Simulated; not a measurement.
# How long does r²SCAN take for TlSn3?

The system is a crystal of composition TlSn3. A relaxation of cell and atoms at the r²SCAN level (8 atoms, 3×3×4 k mesh) took 2.1 min, on 1 thread of an Arm Neoverse V1. Every run below took under five minutes.

Starting cell: 8 atoms, space group P6_3/mmc, edges of 6.735, 6.735 and 5.847 Å, angles of 90°, 90° and 120°, 28.71 Å³ per atom. Relaxations of cell and atoms, run with an electronic-structure code. Settings: a 3×3×4 k mesh; no spin polarisation. Each run used 1 thread of an Arm Neoverse V1.
- PBE (plane waves to 420 eV with PAW): 42 s; relaxed volume 28.59 Å³/atom, no gap
- r²SCAN (plane waves to 500 eV with PAW): 2.1 min; relaxed volume 27.96 Å³/atom, no gap

No cost ratio is given, since the runs differ in settings.

The r²SCAN run was launched with `dft run input.yaml --threads 1 --pin off --max-ram 3072MiB --backend cpu --events-out ev --progress --plain --runs-dir out`.

Each time is the wall time of a single run on a shared host, where other jobs can slow it. The program was a development build of December 2026, and later builds may differ in speed. The results hold for the settings shown, and need not be converged.
